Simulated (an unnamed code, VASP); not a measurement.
# Timings for AuSi16: r²SCAN

The system is a supercell of composition AuSi16 with a charge of +1 per cell. A relaxation of the atoms at the r²SCAN level (17 atoms, 2×2×2 k mesh) finished in 54 s in the unnamed code, on 8 threads of an Intel Xeon Platinum 8259CL (Cascade Lake).

Starting cell: 17 atoms, edges of 7.699 Å, angles of 60°, 18.98 Å³ per atom. Relaxation of the atoms, run with the unnamed code. Settings: plane waves to 500 eV with PAW; a 2×2×2 k mesh; no spin polarisation. r²SCAN took 54 s on 8 threads of an Intel Xeon Platinum 8259CL (Cascade Lake). Result: gap 0.30 eV.

Another structure of this composition: 17 atoms, edges of 7.640 Å, angles of 60°, 18.55 Å³ per atom. Single point with forces and stress, run with VASP 6.6.1. Settings: plane waves to 520 eV with PAW (Au, Si); a 3×3×3 k mesh; no spin polarisation; LDA. Result: largest force 0.020 eV/Å.

The r²SCAN run was launched with `dft run input.yaml --threads 8 --pin off --max-ram 20480MiB --backend cpu --events-out ev --progress --plain --runs-dir out`.

Times are wall-clock times, each measured once on a host shared with other jobs, which makes it rough. The unnamed code was a development build of December 2026, and later builds may differ in speed. Gaps lie between the cell's highest filled and lowest empty level on the k mesh. The results hold for the settings shown, and need not be converged.
